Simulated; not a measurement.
# GeP2F2: results and run times by method

GeP2F2 (SMILES [F][Ge][P](F)#P) has 5 atoms, and is taken here as neutral and with spin multiplicity 3, which need not be its ground state. A run at the r²SCAN-D4/def2-SVP level (96 basis functions) finished in 16 s, on 1 thread of an AMD EPYC (Zen 3). Every run below took under a minute.

Neighbour distances: Ge–P 2.49 Å, Ge–F 1.82 Å, P–P 2.06 Å, P–F 1.85 Å. Single points, run with an electronic-structure code. Settings: unrestricted. Hardware for each run: 1 thread of an AMD EPYC (Zen 3).
- r²SCAN-D4 (def2-SVP, 96 functions; no search from other starts): 16 s; energy −2958.61101 hartree
- HF (STO-3G, 46 functions): 14 s; energy −2921.56655 hartree

No cost ratio is given, since the runs differ in settings. ⟨S²⟩ of the unrestricted determinant reaches 2.21, against 2.00 for a pure spin state. A busy host probably lengthened the run of HF/STO-3G.

The r²SCAN-D4/def2-SVP run was launched with `dft run input.yaml --threads 1 --pin off --max-ram 2610MiB --events-out events.jsonl --progress --plain --runs-dir runs`.

Times are wall-clock times, each measured once on a shared host, where other jobs can slow it. The program was a development build of December 2026, and later builds may differ in speed. Unless noted, its times include a search for a lower state from other starts. The results hold for the settings shown, and need not be converged.
